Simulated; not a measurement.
# Mg2Al4O8 at 3 levels of theory: results, times and hardware

Mg2Al4O8 has 14 atoms, and is taken here with a charge of −1 and with spin multiplicity 2. A run at the B3LYP-D4/def2-SVP level (220 basis functions) took 12 s, on 6 threads of an Intel Xeon at 2.7 GHz, building on an earlier run. Every run below took under a minute.

Neighbour distances include: Al–Al 2.51 to 2.94 Å, Mg–Al 2.55 to 3.26 Å, Mg–Mg 2.99 Å, Al–O 1.71 to 2.00 Å. Single points, run with an electronic-structure code. Settings: def2-SVP (220 functions); unrestricted; no search from other starts. Hardware for each run: 6 threads of an Intel Xeon at 2.7 GHz.

| Method | Energy (hartree) | Wall time | Notes |
| --- | --- | --- | --- |
| PBE-D4 | −1970.26604 | 5.5 s | started from an earlier run |
| B3LYP-D4 | −1971.78458 | 12 s | started from an earlier run |
| PBE0-D4 | −1970.35385 | 12 s |  |

No ratio to PBE-D4 is drawn for B3LYP-D4 or PBE0-D4, because of different settings or a start from an earlier run.

The B3LYP-D4 run was launched with `dft run in.yaml --threads 6 --pin off --events-out ev --progress --plain --max-ram 7833MiB`.

Times are wall-clock times, each measured once on a shared host, where other jobs can slow it. The program was a development build of December 2026, and later builds may differ in speed. Results belong to these settings; their convergence is not shown here.
